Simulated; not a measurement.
# What PBE and CCSD(T) cost for LiAl2H3S

LiAl2H3S has 7 atoms, and is taken here as neutral and with spin multiplicity 1. A run at the CCSD(T)/def2-TZVPP level (187 basis functions) took 22 s, on 2 threads of an Intel Xeon Platinum 8488C (Sapphire Rapids). Every run below took under a minute.

Neighbour distances include: Al–S 2.24 to 2.41 Å, Al–Al 2.44 Å, Li–S 2.25 Å, Li–Al 2.59 Å. Single points, computed with an electronic-structure code. Settings: def2-TZVPP (187 functions). Hardware for each run: 2 threads of an Intel Xeon Platinum 8488C (Sapphire Rapids).
- PBE-D4: 1.9 s; energy −892.01878 hartree
- r²SCAN-D4: 3.5 s; energy −892.40220 hartree
- B3LYP-D4: 2.1 s; energy −892.56711 hartree
- PBE0-D4: 2.4 s; energy −892.10382 hartree, HOMO–LUMO gap 4.04 eV
- ωB97M-V: 6.5 s; energy −892.41454 hartree
- CCSD(T) (15 frozen orbitals): 22 s; energy −891.11823 hartree, correlation energy −0.44650 hartree

On like hardware and at like settings, r²SCAN-D4 took about 1.8 times as long as PBE-D4, ωB97M-V about 3.4 times and CCSD(T) about 11 times.

The CCSD(T) run was launched with `dft run in.yaml --threads 2 --pin off --events-out ev --progress --plain --max-ram 4352MiB`.

Times are wall-clock times, each measured once on a shared host, where other jobs can slow it. The times of the program are those of a development build of December 2026. Unless noted, its times include a search for a lower state from other starts. Results belong to these settings; their convergence is not shown here.
